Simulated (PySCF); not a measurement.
# The cost of calculations on C5H9NS

C5H9NS (SMILES C=CN(C)C(C)=S) has 16 atoms, and is taken here as neutral and with spin multiplicity 1. An NMR calculation at the B3LYP/pcSseg-1 level (171 basis functions) needed 20 s in PySCF, on 1 thread of an Intel Xeon Platinum 8488C (Sapphire Rapids).

Neighbour distances: C–S 1.65 Å, C–N 1.35 to 1.45 Å, C–C 1.33 to 1.50 Å, C–H 1.07 to 1.09 Å. NMR calculations, run with PySCF 2.14.0 (with in-house routines). Settings: pcSseg-1 (171 functions); density fitting.

| Method | Mean C shielding (ppm) | Mean H shielding (ppm) | HOMO–LUMO gap (eV) | Wall time | Hardware |
| --- | --- | --- | --- | --- | --- |
| B3LYP | 78.4 | 27.80 | 4.27 | 20 s | 1 thread, Intel Xeon Platinum 8488C (Sapphire Rapids) |
| PBE0 | 84.0 | 27.65 | 4.71 | 19 s | 1 thread, AMD EPYC 7R13 (Zen 3) |

No cost ratio is given, since the runs differ in hardware.

Each time is the wall time of a single run on a host shared with other jobs, which makes it rough. Results belong to these settings; their convergence is not shown here.
